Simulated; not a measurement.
# The cost of calculations on CH3AlGe

CH3AlGe has 6 atoms, and is taken here with a charge of −1 and with spin multiplicity 2. A run at the r²SCAN-D4/def2-SVPD level (106 basis functions) finished in 3.9 s, on 2 threads of an Arm Neoverse V2.

Neighbour distances: Al–Ge 2.50 Å, Ge–C 2.13 Å, Al–C 1.99 Å, C–H 1.11 to 1.12 Å. No bond of normal length joins CH2AlGe and H, which come within 1.96 Å. Single points, run with an electronic-structure code. Settings: unrestricted. Each run used 2 threads of an Arm Neoverse V2.

| Method | Basis | Energy (hartree) | Wall time | Notes |
| --- | --- | --- | --- | --- |
| r²SCAN-D4 | def2-SVPD (106 functions) | −2358.88540 | 3.9 s | no search from other starts |
| HF | STO-3G (35 functions) | −2329.58195 | 0.22 s |  |

No cost ratio is given, since the runs differ in settings.

The r²SCAN-D4/def2-SVPD run was launched with `dft run input.yaml --threads 2 --pin off --max-ram 4350MiB --events-out events.jsonl --progress --plain --runs-dir runs`.

Times are wall-clock times, each measured once on a shared host, where other jobs can slow it. The times of the program are those of a development build of December 2026. Unless noted, its times include a search for a lower state from other starts. Results belong to these settings; their convergence is not shown here.
